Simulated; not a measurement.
# How long does B3LYP take for CuI2?

CuI2 has 3 atoms, and is taken here as neutral and with spin multiplicity 4, which need not be its ground state. A run at the B3LYP-D4/def2-TZVPP level (164 basis functions) needed 12 s, on 4 threads of an Arm Neoverse N1. Every run below took under five minutes.

Neighbour distances: Cu–I 2.40 Å. Single point with forces, computed with an electronic-structure code. Settings: def2-TZVPP (164 functions); restricted open-shell; no search from other starts; core potential. B3LYP-D4 took 12 s on 4 threads of an Arm Neoverse N1. Result: energy −2236.08072 hartree.

The starting geometry is the same as above. Geometry optimisation, run with an electronic-structure code. Settings: def2-TZVP (145 functions); unrestricted; no search from other starts; core potential. PBE-D4 took 61 s on 4 threads of an Arm Neoverse N1. Result: energy −2235.65795 hartree, dipole 0.73 D.

The B3LYP-D4/def2-TZVPP run was launched with `dft run in.yaml --threads 4 --pin off --events-out ev --progress --plain --max-ram 3916MiB`.

Times are wall-clock times, each measured once on a shared host, where other jobs can slow it. The program was a development build of December 2026, and later builds may differ in speed. The results hold for the settings shown, and need not be converged.
